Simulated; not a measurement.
# Timings for InH12O6: PBE, CCSD(T) and more

InH12O6 has 19 atoms, and is taken here with a charge of +3 and with spin multiplicity 1. A run at the CCSD(T)/def2-SVP level (170 basis functions) needed 34 s, on 4 threads of an Intel Xeon 6975P-C (Granite Rapids), building on an earlier run. Every run below took under a minute.

Neighbour distances: In–O 2.22 Å, O–H 0.99 Å. Single points, computed with an electronic-structure code. Settings: no search from other starts. Each one ran with 4 threads of an Intel Xeon 6975P-C (Granite Rapids).

| Method | Basis | Energy (hartree) | Correlation energy (hartree) | HOMO–LUMO gap (eV) | Wall time | Notes |
| --- | --- | --- | --- | --- | --- | --- |
| LDA | def2-TZVP (308 functions) | −644.25310 | – | 4.97 | 1.4 s | core potential; started from an earlier run |
| PBE-D4 | def2-TZVP (308 functions) | −647.40019 | – | 5.08 | 2.1 s | core potential; started from an earlier run |
| r²SCAN-D4 | def2-TZVP (308 functions) | −647.73840 | – | 5.88 | 3.2 s | core potential; started from an earlier run |
| HF | STO-3G (69 functions) | −6132.30140 | – | 19.46 | 0.45 s |  |
| PBE0-D4 | def2-TZVP (308 functions) | −647.40700 | – | 8.06 | 3.7 s | core potential; started from an earlier run |
| ωB97M-V | def2-TZVP (308 functions) | −647.67989 | – | 12.76 | 12 s | core potential; started from an earlier run; also forces |
| ωB97X-V | def2-TZVP (308 functions) | −647.71340 | – | 12.99 | 8.0 s | core potential; started from an earlier run |
| MP2 | def2-TZVP (308 functions) | −646.38297 | −1.74323 | – | 4.7 s | 10 frozen orbitals; core potential; started from an earlier run |
| RPA@PBE | def2-TZVP (308 functions) | −647.18338 | −2.63611 | – | 9.0 s | 10 frozen orbitals; core potential; started from an earlier run |
| CCSD(T) | def2-SVP (170 functions) | −645.43183 | −1.34513 | – | 34 s | 10 frozen orbitals; core potential; started from an earlier run |

No ratio to PBE-D4/def2-TZVP is drawn for the higher levels, because of different settings or a start from an earlier run.

The CCSD(T)/def2-SVP run was launched with `dft run in.yaml --threads 4 --pin off --events-out ev --progress --plain --max-ram 8704MiB`.

Times are wall-clock times, each measured once on a host shared with other jobs, which makes it rough. The times of the program are those of a development build of December 2026. Results belong to these settings; their convergence is not shown here.
